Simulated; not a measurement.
# How long does CCSD(T) take for C4H4N2S2?

C4H4N2S2 (SMILES NC(=S)c1cncs1) has 12 atoms, and is taken here as neutral and with spin multiplicity 1. A run at the CCSD(T)/def2-SVP level (140 basis functions) took 20 s, on 4 threads of an Arm Neoverse V2. Every run below took under a minute.

Neighbour distances include: C–S 1.65 to 1.73 Å, C–N 1.30 to 1.36 Å, C–C 1.38 to 1.46 Å, N–H 1.01 Å. Single points, computed with an electronic-structure code. Each run used 4 threads of an Arm Neoverse V2.

| Method | Basis | Energy (hartree) | Correlation energy (hartree) | Wall time | Notes |
| --- | --- | --- | --- | --- | --- |
| MP2 | def2-TZVPP (326 functions) | −1059.24211 | −1.37672 | 7.8 s | 16 frozen orbitals |
| CCSD(T) | def2-SVP (140 functions) | −1058.48409 | −1.19674 | 20 s | 16 frozen orbitals |

No cost ratio is given, since the runs differ in settings.

Another geometry was used too. Neighbour distances include: C–S 1.65 to 1.73 Å, C–N 1.29 to 1.35 Å, C–C 1.38 to 1.44 Å, N–H 1.00 to 1.01 Å. Single point, computed with an electronic-structure code. Settings: def2-SVP (140 functions); no search from other starts. r²SCAN-D4 took 1.7 s on 4 threads of an Arm Neoverse V2. Result: energy −1060.08011 hartree.

The CCSD(T)/def2-SVP run was launched with `dft run input.yaml --threads 4 --pin off --max-ram 7830MiB --events-out events.jsonl --progress --plain --runs-dir runs`.

Times are wall-clock times, each measured once on a shared host, where other jobs can slow it. The times of the program are those of a development build of December 2026. Unless noted, its times include a search for a lower state from other starts. Results belong to these settings; their convergence is not shown here.
